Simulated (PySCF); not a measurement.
# C7H9NO at 3 levels of theory: results, times and hardware

C7H9NO (SMILES C#CC(=O)N(C)CC=C) has 18 atoms, and is taken here as neutral and with spin multiplicity 1. An NMR calculation at the PBE0/pcSseg-1 level (198 basis functions) needed 41 s in PySCF, on 1 thread of an Arm Neoverse V1. Every run below took under a minute.

Neighbour distances: C–O 1.22 Å, C–N 1.35 to 1.45 Å, C–C 1.20 to 1.50 Å, C–H 1.05 to 1.09 Å. NMR calculations, run with PySCF 2.14.0 (with in-house routines). Settings: density fitting. Each run used 1 thread of an Arm Neoverse V1.

| Method | Basis | Mean C shielding (ppm) | Mean H shielding (ppm) | HOMO–LUMO gap (eV) | Wall time | Notes |
| --- | --- | --- | --- | --- | --- | --- |
| LDA | pcSseg-1 (198 functions) | 82.9 | 27.06 | 4.09 | 39 s |  |
| PBE0 | pcSseg-1 (198 functions) | 89.8 | 27.57 | 6.34 | 41 s | also field gradients and fields on a grid |
| ωB97X-D | IGLO-II (252 functions) | 92.5 | 28.17 | 9.90 | 52 s |  |

No ratio to LDA/pcSseg-1 is drawn for PBE0/pcSseg-1 or ωB97X-D/IGLO-II, since the runs differ in settings.

Each time is the wall time of a single run on a shared host, where other jobs can slow it. Results belong to these settings; their convergence is not shown here.
